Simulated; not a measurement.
What PBE and CCSD(T) cost for CH5BN

CH5BN has 8 atoms, and is taken here with a charge of +1 and with spin multiplicity 1. A run at the CCSD(T)/def2-TZVP level (123 basis functions) took 12 s, on 1 thread of an Arm Neoverse V2. Every run below took under a minute.

Neighbour distances include: C–N 1.48 Å, B–N 1.31 Å, N–H 1.03 Å, C–H 1.10 Å. Single points, computed with an electronic-structure code. Settings: def2-TZVP (123 functions). Each one ran with 1 thread of an Arm Neoverse V2.

Method   Energy (hartree)  Correlation energy (hartree)  Wall time  Notes
PBE      −120.29359        –                             1.8 s
SVWN5    −119.33314        –                             1.0 s
r²SCAN   −120.38631        –                             3.9 s
HF       −119.69749        –                             0.78 s
B3LYP    −120.47613        –                             2.5 s
PBE0-D4  −120.31357        –                             2.2 s
ωB97M-V  −120.40322        –                             8.4 s
B2PLYP   −120.35416        –                             3.9 s      3 frozen orbitals
MP2      −120.13860        −0.44111                      1.3 s      3 frozen orbitals
RPA@PBE  −120.42142        −0.75137                      4.5 s      3 frozen orbitals
CCSD(T)  −120.18798        −0.49048                      12 s       3 frozen orbitals

On like hardware and at like settings, B2PLYP took about 2.2 times as long as PBE, MP2 about 0.72 times and RPA@PBE about 2.5 times. A ratio under one can come from fewer iterations or a quieter host. No ratio to PBE is drawn for CCSD(T), since the runs differ in settings. MP2 gives 90 % of the correlation energy of CCSD(T).

The CCSD(T) run was launched with:
    dft run input.yaml --threads 1 --pin off --max-ram 3480MiB --events-out events.jsonl --progress --plain --runs-dir runs

Times are wall-clock times, each measured once on a host shared with other jobs, which makes it rough. The program was a development build of December 2026, and later builds may differ in speed. Unless noted, its times include a search for a lower state from other starts. Results belong to these settings; their convergence is not shown here.
